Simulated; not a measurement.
# How long does CCSD(T) take for C2H8AlB?

C2H8AlB (SMILES CB[CH2][AlH2]) has 12 atoms, and is taken here as neutral and with spin multiplicity 1. A run at the CCSD(T)/def2-TZVPP level (247 basis functions) took 5.4 min, on 2 threads of an AMD EPYC 7B13 (Zen 3). Every run below took under ten minutes.

Neighbour distances include: Al–C 1.97 Å, B–C 1.52 to 1.57 Å, Al–H 1.59 Å, C–H 1.09 to 1.10 Å. Single points, computed with an electronic-structure code. Each one ran with 2 threads of an AMD EPYC 7B13 (Zen 3).

| Method | Basis | Energy (hartree) | Correlation energy (hartree) | HOMO–LUMO gap (eV) | Dipole (D) | Wall time | Notes |
| --- | --- | --- | --- | --- | --- | --- | --- |
| LDA | def2-TZVPP (247 functions) | −346.20110 | – | 4.15 | – | 1.6 s |  |
| revPBE-D4 | def2-TZVPP (247 functions) | −348.27510 | – | 4.37 | – | 2.3 s |  |
| B97M-V | def2-TZVPP (247 functions) | −348.30466 | – | 4.78 | – | 9.5 s |  |
| r²SCAN-D4 | def2-TZVPP (247 functions) | −348.24232 | – | 4.85 | 0.83 | 5.5 s | also forces |
| HSE06-D4 | def2-TZVPP (247 functions) | −348.07539 | – | 5.52 | – | 3.7 s |  |
| LC-ωPBE | def2-TZVPP (247 functions) | −348.18725 | – | 11.07 | – | 3.1 s |  |
| PBE0-D4 | def2-TZVPP (247 functions) | −348.08956 | – | 6.29 | – | 3.4 s |  |
| B2PLYP | def2-TZVPP (247 functions) | −348.11356 | – | – | – | 7.0 s | 8 frozen orbitals |
| MP2 | def2-QZVPP (481 functions) | −347.62284 | −0.57517 | – | – | 25 s | 8 frozen orbitals |
| RPA@PBE | def2-TZVPP (247 functions) | −347.97615 | −0.98215 | – | – | 6.0 s | 8 frozen orbitals |
| CCSD(T) | def2-TZVPP (247 functions) | −347.65061 | −0.61524 | – | – | 5.4 min | 8 frozen orbitals |

With matching settings and hardware, B2PLYP/def2-TZVPP took about 4.4 times as long as LDA/def2-TZVPP, RPA@PBE/def2-TZVPP about 3.7 times and CCSD(T)/def2-TZVPP about 200 times. No ratio to LDA/def2-TZVPP is drawn for r²SCAN-D4/def2-TZVPP or MP2/def2-QZVPP, since the runs differ in settings.

The CCSD(T)/def2-TZVPP run was launched with `dft run in.yaml --threads 2 --pin off --events-out ev --progress --plain --max-ram 4352MiB`.

Times are wall-clock times, each measured once on a shared host, where other jobs can slow it. The times of the program are those of a development build of December 2026. Unless noted, its times include a search for a lower state from other starts. The results hold for the settings shown, and need not be converged.
